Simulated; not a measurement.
# Timings for GeSiHOCl: r²SCAN, CCSD(T) and more

GeSiHOCl (SMILES [Cl][Ge]1=[SiH][O]1) has 5 atoms, and is taken here as neutral and with spin multiplicity 1. A run at the CCSD(T)/def2-TZVP level (159 basis functions) finished in 44 s, on 2 threads of an Intel Xeon Platinum 8259CL (Cascade Lake).

Neighbour distances include: Ge–Cl 2.26 Å, Ge–Si 2.69 Å, Ge–O 1.94 Å, Si–O 1.63 Å. Single points, computed with an electronic-structure code. Each one ran with 2 threads of an Intel Xeon Platinum 8259CL (Cascade Lake).
- PBE0 (def2-TZVPD, 192 functions; also forces): 10 s; energy −2902.03141 hartree, HOMO–LUMO gap 5.10 eV, dipole 2.76 D
- CCSD(T) (def2-TZVP, 159 functions; 20 frozen orbitals): 44 s; energy −2900.17464 hartree, correlation energy −0.81659 hartree

No ratio is drawn from the two times, since the runs differ in settings.

Another geometry was used too. Neighbour distances include: Ge–Cl 2.17 Å, Ge–Si 2.49 Å, Ge–O 2.00 Å, Si–O 1.60 Å. Single point, computed with an electronic-structure code. Settings: def2-SVP (87 functions); no search from other starts. r²SCAN-D4 took 1.5 s on 2 threads of an Intel Xeon Platinum 8259CL (Cascade Lake). Result: energy −2901.90514 hartree, HOMO–LUMO gap 2.87 eV.

The CCSD(T)/def2-TZVP run was launched with `dft run input.yaml --threads 2 --pin off --max-ram 4350MiB --events-out events.jsonl --progress --plain --runs-dir runs`.

Each time is the wall time of a single run on a host shared with other jobs, which makes it rough. The times of the program are those of a development build of December 2026. Unless noted, its times include a search for a lower state from other starts. Results belong to these settings; their convergence is not shown here.
